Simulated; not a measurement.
# The cost of calculations on Cu3Al5

The system is a crystal of composition Cu3Al5. A run at the r²SCAN level (8 atoms, 12×12×12 k mesh) needed 2.2 min, on 1 thread of an Arm Neoverse V2. Every run below took under five minutes.

Cell: 8 atoms, space group R-3m, edges of 8.699 Å, angles of 27.4°, 15.38 Å³ per atom. Single points with forces and stress, computed with an electronic-structure code. Settings: a 12×12×12 k mesh; no spin polarisation. Each one ran with 1 thread of an Arm Neoverse V2.

| Method | Basis | Gap (eV) | Pressure (GPa) | Largest force (eV/Å) | Wall time | Notes |
| --- | --- | --- | --- | --- | --- | --- |
| PBE | PAW, 420 eV | none | 0.0 | 0.003 | 4.6 min | also bands on a path, DOS, Bader charges, populations and fields on a grid |
| r²SCAN | PAW, 500 eV | none | −3.0 | 0.060 | 2.2 min |  |

No cost ratio is given, since the runs differ in settings.

The r²SCAN run was launched with `dft run input.yaml --threads 1 --pin off --max-ram 2560MiB --backend cpu --events-out ev --progress --plain --runs-dir out`.

Each time is the wall time of a single run on a shared host, where other jobs can slow it. The times of the program are those of a development build of December 2026. The results hold for the settings shown, and need not be converged.
